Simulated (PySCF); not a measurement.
# How long does PBE0 take for CH7F3NPSi2?

CH7F3NPSi2 (SMILES N[SiH2][SiH](P)C(F)(F)F) has 15 atoms, and is taken here as neutral and with spin multiplicity 1. An NMR calculation at the PBE0/pcSseg-1 level (192 basis functions) needed 25 s in PySCF, on 1 thread of an Arm Neoverse V1. Every run below took under a minute.

Neighbour distances include: Si–P 2.24 Å, Si–Si 2.34 Å, Si–N 1.72 Å, Si–C 1.96 Å. NMR calculations, run with PySCF 2.14.0 (with in-house routines). Settings: density fitting.
- BLYP (pcSseg-1, 192 functions; also fields on a grid): 45 s on 1 thread of an Intel Xeon Platinum 8488C (Sapphire Rapids); mean C shielding 27.0 ppm, mean H shielding 29.35 ppm, HOMO–LUMO gap 4.67 eV
- BP86 (cc-pVDZ, 159 functions): 47 s on 1 thread of an Intel Xeon Platinum 8488C (Sapphire Rapids); mean C shielding 52.6 ppm, mean H shielding 29.36 ppm, HOMO–LUMO gap 4.70 eV
- PBE0 (pcSseg-1, 192 functions): 25 s on 1 thread of an Arm Neoverse V1; mean C shielding 43.5 ppm, mean H shielding 29.21 ppm, HOMO–LUMO gap 6.72 eV

No ratio to BLYP/pcSseg-1 is drawn for PBE0/pcSseg-1, since the runs differ in hardware and settings.

Each time is the wall time of a single run on a host shared with other jobs, which makes it rough. Results belong to these settings; their convergence is not shown here.
